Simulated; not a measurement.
# How long does CCSD(T) take for C2H7GaOZn?

C2H7GaOZn (SMILES CO[CH2][GaH][ZnH]) has 12 atoms, and is taken here as neutral and with spin multiplicity 1. A run at the CCSD(T)/def2-TZVPP level (303 basis functions) finished in 8.5 s, on one NVIDIA H100 GPU and 2 threads of an AMD EPYC 7R13 (Zen 3).

Neighbour distances include: Zn–Ga 2.45 Å, Ga–C 2.01 Å, C–O 1.39 to 1.41 Å, Ga–H 1.59 Å. Single points, run with an electronic-structure code. Hardware for each run: one NVIDIA H100 GPU and 2 threads of an AMD EPYC 7R13 (Zen 3).

| Method | Basis | Energy (hartree) | Correlation energy (hartree) | HOMO–LUMO gap (eV) | Dipole (D) | Wall time | Notes |
| --- | --- | --- | --- | --- | --- | --- | --- |
| LDA | def2-TZVPP (303 functions) | −3852.68896 | – | 2.11 | – | 1.8 s |  |
| BLYP-D4 | def2-TZVPP (303 functions) | −3860.02826 | – | 2.17 | – | 1.9 s |  |
| B97M-V | def2-TZVPP (303 functions) | −3859.16685 | – | 2.51 | – | 2.2 s |  |
| r²SCAN-D4 | def2-TZVPP (303 functions) | −3859.80000 | – | 2.59 | 0.97 | 2.0 s | also forces |
| HSE06-D4 | def2-TZVPP (303 functions) | −3859.22509 | – | 3.31 | – | 1.7 s |  |
| PBE0-D4 | def2-TZVPP (303 functions) | −3859.23638 | – | 4.06 | – | 1.5 s |  |
| r²SCAN0-D4 | def2-TZVPP (303 functions) | −3859.71588 | – | 4.30 | – | 1.9 s |  |
| PBE-QIDH | def2-TZVPP (303 functions) | −3858.61950 | – | – | – | 3.2 s | 21 frozen orbitals |
| MP2 | def2-QZVPP (570 functions) | −3857.47268 | −1.65280 | – | – | 5.0 s | 21 frozen orbitals |
| RPA@PBE | def2-TZVPP (303 functions) | −3857.60094 | −1.97203 | – | – | 2.7 s | 21 frozen orbitals |
| CCSD(T) | def2-TZVPP (303 functions) | −3857.09186 | −1.36039 | – | – | 8.5 s | 21 frozen orbitals |

No ratio to LDA/def2-TZVPP is drawn for the higher levels, because of different settings or a GPU on a shared host.

The CCSD(T)/def2-TZVPP run was launched with `dft run in.yaml --threads 2 --pin off --events-out ev --progress --plain --max-ram 32768MiB --backend cuda --devices 0, --max-vram 18GiB`.

Times are wall-clock times, each measured once on a shared host, where other jobs can slow it. Other jobs may have used the GPU too. The times of the program are those of a development build of December 2026. Unless noted, its times include a search for a lower state from other starts. The results hold for the settings shown, and need not be converged.
